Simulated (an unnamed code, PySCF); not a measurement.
What r²SCAN and CCSD(T) cost for C5H9O2P

C5H9O2P (SMILES O=C1CC[PH](=O)CC1) has 17 atoms, and is taken here as neutral and with spin multiplicity 1. A run at the CCSD(T)/def2-SVP level (161 basis functions) finished in 93 s in the unnamed code, on 2 threads of an Intel Xeon at 2.7 GHz.

Neighbour distances include: P–O 1.51 Å, C–P 1.84 Å, C–O 1.22 Å, C–C 1.53 to 1.54 Å. Single points, computed with the unnamed code. Each run used 2 threads of an Intel Xeon at 2.7 GHz.

Method   Basis                       Energy (hartree)  Correlation energy (hartree)  Wall time  Notes
MP2      def2-TZVPP (385 functions)  −686.67705        −1.45526                      30 s       12 frozen orbitals
CCSD(T)  def2-SVP (161 functions)    −685.96024        −1.27886                      93 s       12 frozen orbitals

No ratio is drawn from the two times, since the runs differ in settings.

Another geometry was used too. Neighbour distances include: P–O 1.46 Å, C–P 1.83 Å, C–O 1.20 Å, C–C 1.52 to 1.53 Å. NMR calculation with field gradients, run with PySCF 2.14.0 (with in-house routines). Settings: pcSseg-1 (188 functions); density fitting; PBE0. Result: mean C shielding 115.2 ppm, mean H shielding 28.72 ppm, HOMO–LUMO gap 6.63 eV.

Another geometry was used too. Neighbour distances include: P–O 1.46 Å, C–P 1.83 to 1.84 Å, C–O 1.20 Å, C–C 1.51 to 1.53 Å. Single point, run with the unnamed code. Settings: def2-SVP (161 functions); no search from other starts. r²SCAN-D4 took 3.9 s on 2 threads of an Intel Xeon at 2.7 GHz. Result: energy −687.18306 hartree.

The CCSD(T)/def2-SVP run was launched with:
    dft run input.yaml --threads 2 --pin off --max-ram 5220MiB --events-out events.jsonl --progress --plain --runs-dir runs

Times are wall-clock times, each measured once on a shared host, where other jobs can slow it. The unnamed code was a development build of December 2026, and later builds may differ in speed. Unless noted, its times include a search for a lower state from other starts. Results belong to these settings; their convergence is not shown here.
